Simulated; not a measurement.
# C5H11Cl2In: results and run times by method

C5H11Cl2In has 19 atoms, and is taken here with a charge of −1 and with spin multiplicity 2. A run at the B3LYP-D3(BJ)-ATM/STO-3G level (81 basis functions) finished in 6.5 s, on 4 threads of an AMD EPYC 7R13 (Zen 3).

Neighbour distances: In–Cl 2.33 Å, In–C 2.14 Å, C–C 1.53 Å, C–H 1.09 Å. Single points with forces, computed with an electronic-structure code. Settings: unrestricted. Hardware for each run: 4 threads of an AMD EPYC 7R13 (Zen 3).
- LDA (def2-mTZVP, 208 functions; core potential): 13 s; energy −1302.72399 hartree
- B3LYP-D3(BJ)-ATM (STO-3G, 81 functions): 6.5 s; energy −6790.12672 hartree

No cost ratio is given, since the runs differ in settings. A busy host probably lengthened the run of LDA/def2-mTZVP.

The B3LYP-D3(BJ)-ATM/STO-3G run was launched with `dft run in.yaml --threads 4 --pin off --events-out ev --progress --plain --max-ram 46080MiB --backend cpu`.

Each time is the wall time of a single run on a shared host, where other jobs can slow it. The program was a development build of December 2026, and later builds may differ in speed. Unless noted, its times include a search for a lower state from other starts. The results hold for the settings shown, and need not be converged.
